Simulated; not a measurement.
# CMgOP: results and run times by method

CMgOP (SMILES [Mg][O]C#P) has 4 atoms, and is taken here as neutral and with spin multiplicity 2. A run at the CCSD(T)/def2-SVP level (64 basis functions) finished in 20 s, on 1 thread of an AMD EPYC (Zen 3).

Neighbour distances: C–P 1.59 Å, Mg–O 1.89 Å, C–O 1.26 Å. Single points, computed with an electronic-structure code. Settings: unrestricted. Hardware for each run: 1 thread of an AMD EPYC (Zen 3).

| Method | Basis | Energy (hartree) | Correlation energy (hartree) | Dipole (D) | Wall time | Notes |
| --- | --- | --- | --- | --- | --- | --- |
| PBE0 | def2-TZVPD (155 functions) | −654.43118 | – | 6.91 | 25 s | also forces |
| MP2 | def2-TZVPP (136 functions) | −653.80235 | −0.68157 | – | 49 s | 8 frozen orbitals |
| CCSD(T) | def2-SVP (64 functions) | −653.26431 | −0.46643 | – | 20 s | 8 frozen orbitals |

No ratio to PBE0/def2-TZVPD is drawn for MP2/def2-TZVPP or CCSD(T)/def2-SVP, since the runs differ in settings. ⟨S²⟩ of the unrestricted determinant reaches 1.10, against 0.75 for a pure spin state. The T1 diagnostic reaches 0.047, so coupled cluster is less dependable here than usual.

Another geometry was used too. Neighbour distances: C–P 1.57 Å, Mg–O 1.81 Å, C–O 1.24 Å. Single point, run with an electronic-structure code. Settings: def2-SVP (64 functions); unrestricted; no search from other starts. r²SCAN-D4 took 7.6 s on 1 thread of an AMD EPYC (Zen 3). Result: energy −654.36678 hartree.

The CCSD(T)/def2-SVP run was launched with `dft run input.yaml --threads 1 --pin off --max-ram 2610MiB --events-out events.jsonl --progress --plain --runs-dir runs`.

Each time is the wall time of a single run on a host shared with other jobs, which makes it rough. The program was a development build of December 2026, and later builds may differ in speed. Unless noted, its times include a search for a lower state from other starts. Results belong to these settings; their convergence is not shown here.
